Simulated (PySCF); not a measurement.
# The cost of calculations on ErN4

ErN4 has 5 atoms, and is taken here with a charge of +3 and with spin multiplicity 1. A run at the ωB97X level (89 basis functions) took 4.0 s in PySCF, on 2 threads of an Arm Neoverse V1, building on an earlier run. Every run below took under ten seconds.

Neighbour distances: Er–N 2.38 Å, N–N 1.12 Å. Single points with forces, run with PySCF 2.14.0. Settings: Er lcecp-1-SVP with ECP57, N def2-SVP (89 functions); density fitting; 11 f electrons in the core, outside the multiplicity; started from an earlier run. Each run used 2 threads of an Arm Neoverse V1.

| Method | Energy (hartree) | HOMO–LUMO gap (eV) | Wall time |
| --- | --- | --- | --- |
| BP86 | −255.81365 | 4.50 | 3.0 s |
| revPBE | −255.75767 | 4.48 | 3.2 s |
| r²SCAN | −255.65958 | 5.40 | 4.3 s |
| ωB97X | −255.72122 | 12.38 | 4.0 s |

No ratio to BP86 is drawn for r²SCAN or ωB97X, because of a start from an earlier run.

The ωB97X run was launched with `OMP_NUM_THREADS=2 python run.py`.

Times are wall-clock times, each measured once on a host shared with other jobs, which makes it rough. Results belong to these settings; their convergence is not shown here.
